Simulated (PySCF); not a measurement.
# TbH8O2 at 4 levels of theory: results, times and hardware

TbH8O2 has 11 atoms, and is taken here as neutral and with spin multiplicity 1. A run at the ωB97X level (98 basis functions) took 7.2 s in PySCF, on 2 threads of an Arm Neoverse V1, building on an earlier run. Every run below took under a minute.

Neighbour distances: Tb–O 2.37 Å, Tb–H 1.94 Å, O–H 0.96 Å. Single points with forces, computed with PySCF 2.14.0. Settings: Tb lcecp-2-SVP with ECP53, O def2-SVP, H def2-SVP (98 functions); density fitting; 7 f electrons in the core, outside the multiplicity; started from an earlier run. Each one ran with 2 threads of an Arm Neoverse V1.

| Method | Energy (hartree) | HOMO–LUMO gap (eV) | Wall time |
| --- | --- | --- | --- |
| BLYP | −198.35968 | 3.27 | 6.4 s |
| PBE | −198.27522 | 3.22 | 6.6 s |
| r²SCAN | −198.37648 | 3.72 | 12 s |
| ωB97X | −198.39865 | 9.89 | 7.2 s |

No ratio to PBE is drawn for r²SCAN or ωB97X, because of a start from an earlier run.

The ωB97X run was launched with `OMP_NUM_THREADS=2 python run.py`.

Each time is the wall time of a single run on a shared host, where other jobs can slow it. The results hold for the settings shown, and need not be converged.
